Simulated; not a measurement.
# Mg64Si31S: results and run times by method

The system is a supercell of composition Mg64Si31S with a charge of +2 per cell. A run at the HSE06 level (96 atoms, 1×1×1 shifted k mesh) took 36 s, on one NVIDIA GB200 GPU and 8 threads of an Arm Neoverse V2. Every run below took under a minute.

Cell: 96 atoms, edges of 12.649 Å, angles of 90°, 21.08 Å³ per atom. Single point with forces, populations and analysis of states, run with an electronic-structure code. Settings: plane waves to 420 eV with PAW; a 1×1×1 shifted k mesh; no spin polarisation; symmetry off. HSE06 took 36 s on one NVIDIA GB200 GPU and 8 threads of an Arm Neoverse V2. Result: gap 1.00 eV, largest force 0.078 eV/Å.

Starting cell: 96 atoms, edges of 12.649 Å, angles of 90°, 21.08 Å³ per atom. Its atoms' positions may differ from those above. Relaxation of the atoms, run with an electronic-structure code. Further output: populations. Settings: plane waves to 420 eV with PAW; a 1×1×1 shifted k mesh; no spin polarisation; symmetry off. PBEsol took 4.7 s on one NVIDIA GB200 GPU and 8 threads of an Arm Neoverse V2. Result: gap 0.49 eV.

The HSE06 run was launched with `dft run in.yaml --threads 8 --pin off --max-ram 118750MiB --runs-dir r --events-out ev --progress --plain --backend cuda --devices 0, --max-vram 170GiB`.

Each time is the wall time of a single run on a shared host, where other jobs can slow it. Other jobs may have used the GPU too. The program was a development build of December 2026, and later builds may differ in speed. Gaps lie between the cell's highest filled and lowest empty level on the k mesh. Results belong to these settings; their convergence is not shown here.
